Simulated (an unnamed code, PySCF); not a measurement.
# What LDA and CCSD(T) cost for C3H5Cl3Si

C3H5Cl3Si (SMILES C=CC[Si](Cl)(Cl)Cl) has 12 atoms, and is taken here as neutral and with spin multiplicity 1. A run at the CCSD(T)/def2-SVP level (139 basis functions) finished in 10 s in the unnamed code, on 8 threads of an Arm Neoverse V2.

Neighbour distances: Si–Cl 2.03 to 2.04 Å, Si–C 1.86 Å, C–C 1.33 to 1.49 Å, C–H 1.08 to 1.10 Å. Single points, run with the unnamed code. Each one ran with 8 threads of an Arm Neoverse V2.

| Method | Basis | Energy (hartree) | Correlation energy (hartree) | HOMO–LUMO gap (eV) | Dipole (D) | Wall time | Notes |
| --- | --- | --- | --- | --- | --- | --- | --- |
| LDA | def2-TZVPP (331 functions) | −1780.95913 | – | 5.09 | – | 1.7 s |  |
| BLYP-D4 | def2-TZVPP (331 functions) | −1787.62450 | – | 5.14 | – | 2.4 s |  |
| B97M-V | def2-TZVPP (331 functions) | −1787.25003 | – | 5.68 | – | 11 s |  |
| r²SCAN-D4 | def2-TZVPP (331 functions) | −1787.48960 | – | 5.60 | 1.73 | 6.0 s | also forces |
| HSE06-D4 | def2-TZVPP (331 functions) | −1786.92855 | – | 6.47 | – | 5.5 s |  |
| LC-ωPBE | def2-TZVPP (331 functions) | −1787.12030 | – | 12.26 | – | 3.0 s |  |
| PBE0-D4 | def2-TZVPP (331 functions) | −1786.96582 | – | 7.25 | – | 5.0 s |  |
| B2PLYP | def2-TZVPP (331 functions) | −1787.05318 | – | – | – | 7.5 s | 23 frozen orbitals |
| MP2 | def2-TZVPP (331 functions) | −1785.37181 | −1.17456 | – | – | 4.7 s | 23 frozen orbitals |
| RPA@PBE | def2-TZVPP (331 functions) | −1786.04911 | −1.93021 | – | – | 6.5 s | 23 frozen orbitals |
| CCSD(T) | def2-SVP (139 functions) | −1784.47835 | −0.99170 | – | – | 10 s | 23 frozen orbitals |

On like hardware and at like settings, B2PLYP/def2-TZVPP took about 4.4 times as long as LDA/def2-TZVPP, MP2/def2-TZVPP about 2.8 times and RPA@PBE/def2-TZVPP about 3.8 times. No ratio to LDA/def2-TZVPP is drawn for r²SCAN-D4/def2-TZVPP or CCSD(T)/def2-SVP, since the runs differ in settings.

Another geometry was used too. Neighbour distances: Si–Cl 2.05 Å, Si–C 1.86 Å, C–C 1.33 to 1.50 Å, C–H 1.09 to 1.10 Å. NMR calculations, computed with PySCF 2.14.0 (with in-house routines). Settings: pcSseg-1 (172 functions); density fitting. Hardware for each run: 1 thread of an AMD EPYC.

| Method | Mean C shielding (ppm) | Mean H shielding (ppm) | HOMO–LUMO gap (eV) | Notes |
| --- | --- | --- | --- | --- |
| KT2 | 89.0 | 27.08 | 5.09 |  |
| PBE0 | 84.7 | 27.08 | 7.24 | also field gradients and fields on a grid |

The CCSD(T)/def2-SVP run was launched with `dft run in.yaml --threads 8 --pin off --events-out ev --progress --plain --max-ram 18278MiB`.

Times are wall-clock times, each measured once on a host shared with other jobs, which makes it rough. The times of the unnamed code are those of a development build of December 2026. Unless noted, its times include a search for a lower state from other starts. The results hold for the settings shown, and need not be converged.
